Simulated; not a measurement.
# HfMo3Si4: results and run times by method

The system is a crystal of composition HfMo3Si4. A run at the r²SCAN level (8 atoms, 6×8×6 k mesh) finished in 1.7 min, on 1 thread of an Intel Xeon Platinum 8488C (Sapphire Rapids). Every run below took under ten minutes.

Cell: 8 atoms, space group Pm, edges of 4.876, 4.096 and 5.995 Å, angles of 90°, 91.9° and 90°, 14.96 Å³ per atom. Single points with forces and stress, computed with an electronic-structure code. Settings: a 6×8×6 k mesh; no spin polarisation. Each run used 1 thread of an Intel Xeon Platinum 8488C (Sapphire Rapids).
- PBE (plane waves to 420 eV with PAW; also bands on a path, DOS, Bader charges and populations): 5.2 min; no gap, pressure 0.0 GPa, largest force 0.005 eV/Å
- r²SCAN (plane waves to 500 eV with PAW): 1.7 min; no gap, pressure −3.2 GPa, largest force 0.116 eV/Å

No ratio is drawn from the two times, since the runs differ in settings.

The r²SCAN run was launched with `dft run input.yaml --threads 1 --pin off --max-ram 2560MiB --backend cpu --events-out ev --progress --plain --runs-dir out`.

Each time is the wall time of a single run on a host shared with other jobs, which makes it rough. The program was a development build of December 2026, and later builds may differ in speed. Results belong to these settings; their convergence is not shown here.
